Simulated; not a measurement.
# What r²SCAN and CCSD(T) cost for C6H6N2O

C6H6N2O (SMILES N#CC1CCC(C#N)O1) has 15 atoms, and is taken here as neutral and with spin multiplicity 1. A run at the CCSD(T)/def2-SVP level (156 basis functions) took 2.3 min, on 2 threads of an Intel Xeon at 2.5 GHz (Skylake/Cascade Lake). Every run below took under five minutes.

Neighbour distances: C–O 1.43 Å, C–N 1.16 Å, C–C 1.48 to 1.54 Å, C–H 1.10 Å. Single points, computed with an electronic-structure code. Each one ran with 2 threads of an Intel Xeon at 2.5 GHz (Skylake/Cascade Lake).
- MP2 (def2-TZVPP, 363 functions; 9 frozen orbitals): 48 s; energy −416.14624 hartree, correlation energy −1.56162 hartree
- CCSD(T) (def2-SVP, 156 functions; 9 frozen orbitals): 2.3 min; energy −415.48459 hartree, correlation energy −1.37576 hartree

No cost ratio is given, since the runs differ in settings.

Another geometry was used too. Neighbour distances: C–O 1.41 to 1.42 Å, C–N 1.14 Å, C–C 1.46 to 1.55 Å, C–H 1.09 to 1.10 Å. Single point, computed with an electronic-structure code. Settings: def2-SVP (156 functions); no search from other starts. r²SCAN-D4 took 6.6 s on 2 threads of an Intel Xeon at 2.5 GHz (Skylake/Cascade Lake). Result: energy −416.36865 hartree, HOMO–LUMO gap 6.61 eV.

The CCSD(T)/def2-SVP run was launched with `dft run input.yaml --threads 2 --pin off --max-ram 5220MiB --events-out events.jsonl --progress --plain --runs-dir runs`.

Times are wall-clock times, each measured once on a host shared with other jobs, which makes it rough. The program was a development build of December 2026, and later builds may differ in speed. Unless noted, its times include a search for a lower state from other starts. The results hold for the settings shown, and need not be converged.
